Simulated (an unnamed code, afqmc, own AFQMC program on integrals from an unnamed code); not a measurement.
The cost of calculations on CH4Cl2OSeSi

CH4Cl2OSeSi has 10 atoms, and is taken here with a charge of +1 and with spin multiplicity 2. A run at the CCSD(T)/def2-TZVPP level (292 basis functions) needed 29 s in the unnamed code, on one NVIDIA H100 GPU and 1 thread of an AMD EPYC 7R13 (Zen 3).

Neighbour distances include: Si–Se 2.26 Å, Si–Cl 2.04 to 2.06 Å, Si–O 1.64 Å, C–O 1.41 Å. The geometry need not be a minimum. Single points, computed with the unnamed code. Settings: unrestricted. Each one ran with one NVIDIA H100 GPU and 1 thread of an AMD EPYC 7R13 (Zen 3).

Method   Basis                       Energy (hartree)  Correlation energy (hartree)  Wall time  Notes
PBE      def2-TZVP (245 functions)   −3726.08494       –                             5.5 s
r²SCAN   def2-TZVP (245 functions)   −3726.94427       –                             9.5 s
B3LYP    def2-TZVP (245 functions)   −3727.17555       –                             4.2 s
PBE0     def2-TZVP (245 functions)   −3726.25833       –                             4.1 s
ωB97M-V  def2-TZVP (245 functions)   −3726.85377       –                             7.5 s
B2PLYP   def2-TZVP (245 functions)   −3726.20796       –                             4.4 s      31 frozen orbitals
MP2      def2-QZVPP (533 functions)  −3723.98016       −1.11189                      13 s       31 frozen orbitals
CCSD(T)  def2-TZVPP (292 functions)  −3723.91274       −1.13218                      29 s       31 frozen orbitals

No ratio to PBE/def2-TZVP is drawn for the higher levels, because of different settings or searches for a lower state. A busy host probably lengthened these runs.

The geometry is the same as above. Single point, computed with afqmc (an in-house AFQMC program). Settings: def2-SVP (134 functions); unrestricted; 37 correlated electrons; integrals made beforehand. AFQMC/CISD (phaseless, with the CISD trial state; statistical error 0.56 millihartree) result: energy −3722.77616 hartree.

A busy host probably lengthened the run of AFQMC/CISD.

The CCSD(T)/def2-TZVPP run was launched with:
    dft run in.yaml --threads 1 --pin off --events-out ev --progress --plain --max-ram 16896MiB --backend cuda --devices 0, --max-vram 18GiB

Each time is the wall time of a single run on a shared host, where other jobs can slow it. Other jobs may have used the GPU too. The times of the unnamed code are those of a development build of December 2026. Unless noted, its times include a search for a lower state from other starts. Results belong to these settings; their convergence is not shown here.
